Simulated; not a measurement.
# How long does r²SCAN take for C5H5BrO?

C5H5BrO (SMILES O=C=CCC=CBr) has 12 atoms, and is taken here as neutral and with spin multiplicity 1. A run at the r²SCAN-D4/def2-SVP level (141 basis functions) finished in 2.0 s, on 4 threads of an Arm Neoverse V1. Every run below took under ten seconds.

Neighbour distances: C–Br 1.90 Å, C–O 1.16 Å, C–C 1.29 to 1.51 Å, C–H 1.08 to 1.09 Å. Single points, computed with an electronic-structure code. Each run used 4 threads of an Arm Neoverse V1.
- r²SCAN-D4 (def2-SVP, 141 functions; no search from other starts): 2.0 s; energy −2842.18879 hartree
- HF (STO-3G, 53 functions): 0.24 s; energy −2808.33617 hartree

No ratio is drawn from the two times, since the runs differ in settings.

The r²SCAN-D4/def2-SVP run was launched with `dft run input.yaml --threads 4 --pin off --max-ram 7830MiB --events-out events.jsonl --progress --plain --runs-dir runs`.

Each time is the wall time of a single run on a shared host, where other jobs can slow it. The program was a development build of December 2026, and later builds may differ in speed. Unless noted, its times include a search for a lower state from other starts. Results belong to these settings; their convergence is not shown here.
